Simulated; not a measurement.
What PBE and MP2 cost for Ir20

Ir20 has 20 atoms, and is taken here with a charge of +1 and with spin multiplicity 2. A run at the MP2/def2-SVP level (640 basis functions) needed 2.8 min, on one NVIDIA H100 GPU and 4 threads of an AMD EPYC 7R13 (Zen 3), building on an earlier run.

Neighbour distances: Ir–Ir 2.52 to 2.77 Å. Single points, run with an electronic-structure code. Settings: unrestricted; no search from other starts; core potential; started from an earlier run. Each one ran with one NVIDIA H100 GPU and 4 threads of an AMD EPYC 7R13 (Zen 3).

Method     Basis                      Energy (hartree)  Correlation energy (hartree)  Wall time  Notes
PBE-D4     def2-TZVP (800 functions)  −2089.07255       –                             4.3 min    density fitting; also forces
r²SCAN-D4  def2-TZVP (800 functions)  −2088.78835       –                             2.4 min    density fitting
HF         def2-TZVP (800 functions)  −2068.80950       –                             2.2 min    density fitting
PBE0-D4    def2-TZVP (800 functions)  −2087.38121       –                             1.9 min    density fitting
MP2        def2-SVP (640 functions)   −2077.18051       −8.64727                      2.8 min    no frozen orbitals

No ratio to PBE-D4/def2-TZVP is drawn for r²SCAN-D4/def2-TZVP, PBE0-D4/def2-TZVP or MP2/def2-SVP, since the runs differ in settings. ⟨S²⟩ of the unrestricted determinant reaches 18.92, against 0.75 for a pure spin state.

The MP2/def2-SVP run was launched with:
    dft run in.yaml --threads 4 --pin off --events-out ev --progress --plain --max-ram 46080MiB --backend cuda --devices 0, --max-vram 37GiB

Each time is the wall time of a single run on a host shared with other jobs, which makes it rough. Other jobs may have used the GPU too. The times of the program are those of a development build of December 2026. The results hold for the settings shown, and need not be converged.
